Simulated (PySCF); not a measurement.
# ThN4H12O2 at 4 levels of theory: results, times and hardware

ThN4H12O2 has 19 atoms, and is taken here as neutral and with spin multiplicity 1. A run at the CAM-B3LYP level (231 basis functions) needed 48 s in PySCF, on 4 threads of an AMD EPYC 7R43 (Zen 3), building on an earlier run. Every run below took under five minutes.

Neighbour distances: Th–O 1.99 Å, Th–N 2.81 Å, N–H 1.03 Å. Single points with forces, run with PySCF 2.14.0. Settings: Th Stuttgart RSC 1997 with ECP60, O def2-SVP, N def2-SVP, H def2-SVP (231 functions); density fitting; started from an earlier run. Each one ran with 4 threads of an AMD EPYC 7R43 (Zen 3).
- BP86: 46 s; energy −784.45166 hartree, HOMO–LUMO gap 1.28 eV
- r²SCAN: 58 s; energy −784.14629 hartree, HOMO–LUMO gap 1.75 eV
- CAM-B3LYP: 48 s; energy −784.06131 hartree, HOMO–LUMO gap 4.78 eV
- TPSSh: 76 s; energy −784.10796 hartree, HOMO–LUMO gap 1.92 eV

No ratio to BP86 is drawn for r²SCAN, CAM-B3LYP or TPSSh, because of a start from an earlier run.

The CAM-B3LYP run was launched with `OMP_NUM_THREADS=4 python run.py`.

Each time is the wall time of a single run on a shared host, where other jobs can slow it. Results belong to these settings; their convergence is not shown here.
